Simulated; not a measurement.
# What PBE and PBE0 cost for Sr5S6

Sr5S6 has 11 atoms, and is taken here with a charge of −1 and with spin multiplicity 2. A run at the PBE0-D4/def2-SVP level (223 basis functions) finished in 76 s, on 4 threads of an AMD EPYC, building on an earlier run. Every run below took under five minutes.

Neighbour distances: Sr–Sr 3.81 to 4.73 Å, Sr–S 2.62 to 2.95 Å, S–S 2.20 Å. Single points, computed with an electronic-structure code. Settings: def2-SVP (223 functions); unrestricted; no search from other starts; core potential; started from an earlier run. Each run used 4 threads of an AMD EPYC.
- PBE-D4 (also forces): 54 s; energy −2541.59088 hartree
- r²SCAN-D4: 1.7 min; energy −2542.53922 hartree
- PBE0-D4: 76 s; energy −2541.75952 hartree

No ratio to PBE-D4 is drawn for r²SCAN-D4 or PBE0-D4, since the runs differ in settings.

The PBE0-D4 run was launched with `dft run in.yaml --threads 4 --pin off --events-out ev --progress --plain --max-ram 6963MiB`.

Times are wall-clock times, each measured once on a host shared with other jobs, which makes it rough. The program was a development build of December 2026, and later builds may differ in speed. Results belong to these settings; their convergence is not shown here.
